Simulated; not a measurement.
# C5H7NSi2 at 3 levels of theory: results, times and hardware

C5H7NSi2 (SMILES N#CC1=CC=C([SiH3])[SiH2]1) has 15 atoms, and is taken here as neutral and with spin multiplicity 1. A run at the CCSD(T)/def2-SVP level (155 basis functions) needed 57 s, on 2 threads of an Intel Xeon at 2.7 GHz.

Neighbour distances include: Si–C 1.87 to 1.90 Å, C–N 1.16 Å, C–C 1.36 to 1.47 Å, Si–H 1.49 Å. Single points, run with an electronic-structure code. Each one ran with 2 threads of an Intel Xeon at 2.7 GHz.

| Method | Basis | Energy (hartree) | Correlation energy (hartree) | Wall time | Notes |
| --- | --- | --- | --- | --- | --- |
| MP2 | def2-TZVPP (368 functions) | −827.00390 | −1.19988 | 30 s | 16 frozen orbitals |
| CCSD(T) | def2-SVP (155 functions) | −826.41688 | −1.09409 | 57 s | 16 frozen orbitals |

No cost ratio is given, since the runs differ in settings.

Another geometry was used too. Neighbour distances include: Si–C 1.88 to 1.90 Å, C–N 1.15 Å, C–C 1.35 to 1.44 Å, Si–H 1.46 Å. Single point, computed with an electronic-structure code. Settings: def2-SVP (155 functions); no search from other starts. r²SCAN-D4 took 3.3 s on 2 threads of an Intel Xeon at 2.7 GHz. Result: energy −827.86107 hartree, HOMO–LUMO gap 3.01 eV.

The CCSD(T)/def2-SVP run was launched with `dft run input.yaml --threads 2 --pin off --max-ram 5220MiB --events-out events.jsonl --progress --plain --runs-dir runs`.

Each time is the wall time of a single run on a shared host, where other jobs can slow it. The times of the program are those of a development build of December 2026. Unless noted, its times include a search for a lower state from other starts. Results belong to these settings; their convergence is not shown here.
